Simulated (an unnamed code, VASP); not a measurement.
# What PBE and r²SCAN cost for AlSn3

The system is a crystal of composition AlSn3. A run at the r²SCAN level (4 atoms, 6×6×6 k mesh) needed 2.3 min in VASP, with 1 MPI rank on an Intel Xeon.

Starting cell: 4 atoms, space group Fm-3m, edges of 5.640 Å, angles of 60°, 31.72 Å³ per atom. Relaxation of cell and atoms, computed with the unnamed code. Settings: plane waves to 420 eV with PAW; a 4×4×4 k mesh; no spin polarisation; PBE. Result: relaxed volume 25.95 Å³/atom, no gap.

Another cell: 4 atoms, space group Fm-3m, edges of 5.214 Å, angles of 60°, 25.05 Å³ per atom. Single point, run with VASP 6.6.1. Settings: plane waves to 550 eV with PAW (Al, Sn_d); a 6×6×6 k mesh; no spin polarisation. r²SCAN took 2.3 min with 1 MPI rank on an Intel Xeon. Result: no gap, pressure 0.0 GPa.

The time of r²SCAN includes a first step with PBE, which took 29 s.

Each step of the r²SCAN run was launched with `mpirun -np 1 vasp_std > vasp.out`.

Each time is the wall time of a single run on a host shared with other jobs, which makes it rough. The unnamed code was a development build of December 2026. The results hold for the settings shown, and need not be converged.
